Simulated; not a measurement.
The cost of calculations on In3H7O8

In3H7O8 has 18 atoms, and is taken here as neutral and with spin multiplicity 1. A run at the MP2/def2-SVP level (225 basis functions) needed 8.5 s, on 4 threads of an Arm Neoverse V2, building on an earlier run. Every run below took under a minute.

Neighbour distances: In–In 2.97 to 3.27 Å, In–O 2.01 to 2.32 Å, O–H 0.98 Å. Single points, computed with an electronic-structure code. Settings: def2-SVP (225 functions); no search from other starts; core potential. Each run used 4 threads of an Arm Neoverse V2.

Method             Energy (hartree)  Correlation energy (hartree)  HOMO–LUMO gap (eV)  Wall time  Notes
PBE-D4             −1175.55574       –                             3.37                4.1 s      started from an earlier run
r²SCAN-D3(BJ)-ATM  −1176.09036       –                             –                   11 s
PBE0-D4            −1175.52678       –                             5.95                8.0 s      started from an earlier run
MP2                −1172.14608       −1.83106                      –                   8.5 s      20 frozen orbitals; started from an earlier run

No ratio to PBE-D4 is drawn for r²SCAN-D3(BJ)-ATM, PBE0-D4 or MP2, because of different settings or a start from an earlier run.

The MP2 run was launched with:
    dft run in.yaml --threads 4 --pin off --events-out ev --progress --plain --max-ram 6963MiB

Each time is the wall time of a single run on a host shared with other jobs, which makes it rough. The times of the program are those of a development build of December 2026. The results hold for the settings shown, and need not be converged.
